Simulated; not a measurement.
C18H14: results and run times by method

C18H14 (SMILES c1ccc(-c2ccc(-c3ccccc3)cc2)cc1) has 32 atoms, and is taken here as neutral and with spin multiplicity 1. A run at the CCSD(T)/def2-SVP level (322 basis functions) needed 42 s, on one NVIDIA H100 GPU and 2 threads of an AMD EPYC 7R13 (Zen 3), building on an earlier run. Every run below took under a minute.

Neighbour distances: C–C 1.39 to 1.48 Å, C–H 1.09 Å. Single points, computed with an electronic-structure code. Settings: no search from other starts. Each one ran with one NVIDIA H100 GPU and 2 threads of an AMD EPYC 7R13 (Zen 3).

Method             Basis                        Energy (hartree)  Correlation energy (hartree)  HOMO–LUMO gap (eV)  Wall time  Notes
PBE-D4             def2-TZVP (642 functions)    −693.73953        –                             3.30                7.0 s      density fitting; started from an earlier run
r²SCAN-D3(BJ)-ATM  aug-cc-pVDZ (540 functions)  −694.05227        –                             –                   8.5 s      density fitting; also forces
HF                 6-31G (190 functions)        −689.55972        –                             10.04               3.0 s
B3LYP-D4           6-31G (190 functions)        −694.27782        –                             4.75                11 s
HSE06-D4           def2-TZVP (642 functions)    −693.75905        –                             4.17                12 s       density fitting; started from an earlier run
PBE0-D4            def2-TZVP (642 functions)    −693.80045        –                             4.90                8.0 s      density fitting; started from an earlier run; also forces
MP2                def2-TZVP (642 functions)    −692.81645        −2.78927                      –                   13 s       18 frozen orbitals; started from an earlier run
RPA@PBE            def2-TZVP (642 functions)    −694.23958        −4.36199                      –                   15 s       18 frozen orbitals; started from an earlier run
CCSD(T)            def2-SVP (322 functions)     −691.83281        −2.53883                      –                   42 s       18 frozen orbitals; started from an earlier run

No ratio to PBE-D4/def2-TZVP is drawn for the higher levels, because of different settings or a start from an earlier run.

The CCSD(T)/def2-SVP run was launched with:
    dft run in.yaml --threads 2 --pin off --events-out ev --progress --plain --max-ram 32768MiB --backend cuda --devices 0, --max-vram 18GiB

Each time is the wall time of a single run on a host shared with other jobs, which makes it rough. Other jobs may have used the GPU too. The program was a development build of December 2026, and later builds may differ in speed. The results hold for the settings shown, and need not be converged.
